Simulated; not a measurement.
# The cost of calculations on VHgO3

The system is a periodic cell of composition VHgO3. A run at the r²SCAN+U level (10 atoms, 8×6×4 k mesh) took 2.5 min, on 2 threads of an Arm Neoverse V1.

Cell: 10 atoms, space group P-1, edges of 3.583, 4.879 and 8.626 Å, angles of 93.7°, 101.5° and 91.3°, 14.74 Å³ per atom. Single points with forces, stress, Bader charges and fields on a grid, computed with an electronic-structure code. Settings: plane waves to 500 eV with PAW; an 8×6×4 k mesh; no spin polarisation. Hardware for each run: 2 threads of an Arm Neoverse V1.
- PBE+U (U = 3.25 eV on V): 2.0 min; gap 2.12 eV, pressure 3.0 GPa, largest force 0.394 eV/Å
- r²SCAN+U (U = 3.25 eV on V): 2.5 min; gap 2.31 eV, pressure −1.5 GPa, largest force 0.736 eV/Å

No cost ratio is given, since the runs differ in settings. The gap is 0.19 eV wider with r²SCAN+U than with PBE+U.

The r²SCAN+U run was launched with `dft run input.yaml --threads 2 --pin off --max-ram 4096MiB --backend cpu --events-out ev --progress --plain --runs-dir out`.

Times are wall-clock times, each measured once on a shared host, where other jobs can slow it. The times of the program are those of a development build of December 2026. Gaps are read on the k mesh, which can miss the band edges. Results belong to these settings; their convergence is not shown here.
